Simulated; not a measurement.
# Ca3PbSe4 at 4 levels of theory: results, times and hardware

The system is a crystal of composition Ca3PbSe4. A run at the HSE06 level (8 atoms, 4×4×2 k mesh) took 2.9 min, on 4 threads of an Arm Neoverse V2. Every run below took under five minutes.

Cell: 8 atoms, space group Pmmm, edges of 4.238, 6.020 and 8.514 Å, angles of 90°, 27.15 Å³ per atom. Single points with forces, stress and bands on a path, computed with an electronic-structure code. Settings: no spin polarisation. Each run used 4 threads of an Arm Neoverse V2.
- PBE (plane waves to 420 eV with PAW; 6×4×4 mesh): 16 s; gap 1.92 eV, pressure 0.7 GPa, largest force 0.031 eV/Å
- r²SCAN (plane waves to 500 eV with PAW; 6×4×4 mesh): 16 s; gap 2.23 eV, pressure 0.0 GPa, largest force 0.002 eV/Å
- HSE06 (plane waves to 420 eV with PAW; 4×4×2 mesh): 2.9 min; gap 2.44 eV, pressure 0.1 GPa, largest force 0.048 eV/Å
- PBE0 (plane waves to 420 eV with PAW; 4×4×2 mesh): 2.9 min; gap 3.07 eV, pressure 0.1 GPa, largest force 0.044 eV/Å

No ratio to PBE is drawn for r²SCAN, HSE06 or PBE0, since the runs differ in settings.

Starting cell: 8 atoms, space group Pmmm, edges of 4.258, 6.050 and 8.550 Å, angles of 90°, 27.54 Å³ per atom. Relaxation of cell and atoms, run with an electronic-structure code. Settings: plane waves to 500 eV with PAW; a 6×4×4 k mesh; no spin polarisation. r²SCAN took 66 s on 4 threads of an Arm Neoverse V2. Result: relaxed volume 27.15 Å³/atom, gap 2.23 eV.

The HSE06 run was launched with `dft run input.yaml --threads 4 --pin off --max-ram 5529MiB --backend cpu --events-out ev --progress --plain --runs-dir out`.

Each time is the wall time of a single run on a host shared with other jobs, which makes it rough. The program was a development build of December 2026, and later builds may differ in speed. Gaps are read on the k mesh, which can miss the band edges. Results belong to these settings; their convergence is not shown here.
